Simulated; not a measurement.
# How long does r²SCAN take for GaBSi2H3F?

GaBSi2H3F has 8 atoms, and is taken here as neutral and with spin multiplicity 1. A run at the r²SCAN-D4/def2-SVP level (111 basis functions) took 1.1 s, on 2 threads of an Intel Xeon 6975P-C (Granite Rapids). Every run below took under ten seconds.

Neighbour distances include: Ga–Si 2.81 Å, Ga–F 1.87 Å, Si–Si 2.24 Å, B–Si 1.91 Å. Single points, computed with an electronic-structure code. Hardware for each run: 2 threads of an Intel Xeon 6975P-C (Granite Rapids).
- r²SCAN-D4 (def2-SVP, 111 functions; no search from other starts): 1.1 s; energy −2629.61619 hartree, HOMO–LUMO gap 1.70 eV
- HF (STO-3G, 49 functions): 0.96 s; energy −2596.00958 hartree

No cost ratio is given, since the runs differ in settings.

The r²SCAN-D4/def2-SVP run was launched with `dft run input.yaml --threads 2 --pin off --max-ram 4350MiB --events-out events.jsonl --progress --plain --runs-dir runs`.

Times are wall-clock times, each measured once on a shared host, where other jobs can slow it. The times of the program are those of a development build of December 2026. Unless noted, its times include a search for a lower state from other starts. The results hold for the settings shown, and need not be converged.
